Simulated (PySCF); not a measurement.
# The cost of calculations on C6H5F

C6H5F (SMILES FC=C1C=CC=C1) has 12 atoms, and is taken here as neutral and with spin multiplicity 1. An NMR calculation at the PBE0/pcSseg-1 level (144 basis functions) needed 13 s in PySCF, on 1 thread of an Arm Neoverse V1. Every run below took under a minute.

Neighbour distances: C–F 1.32 Å, C–C 1.34 to 1.46 Å, C–H 1.09 Å. NMR calculations, run with PySCF 2.14.0 (with in-house routines). Settings: pcSseg-1 (144 functions); density fitting. Each one ran with 1 thread of an Arm Neoverse V1.
- BLYP: 20 s; mean C shielding 38.9 ppm, mean H shielding 24.86 ppm, HOMO–LUMO gap 2.63 eV
- OPBE: 20 s; mean C shielding 55.2 ppm, mean H shielding 24.59 ppm, HOMO–LUMO gap 2.69 eV
- BHandHLYP: 11 s; mean C shielding 44.7 ppm, mean H shielding 24.76 ppm, HOMO–LUMO gap 6.41 eV
- PBE0: 13 s; mean C shielding 46.7 ppm, mean H shielding 24.57 ppm, HOMO–LUMO gap 4.53 eV
- WP04: 13 s; mean C shielding 34.6 ppm, mean H shielding 25.20 ppm, HOMO–LUMO gap 3.53 eV

With matching settings and hardware, PBE0 took about 0.63 times as long as BLYP. A ratio under one can come from fewer iterations or a quieter host.

Times are wall-clock times, each measured once on a host shared with other jobs, which makes it rough. The results hold for the settings shown, and need not be converged.
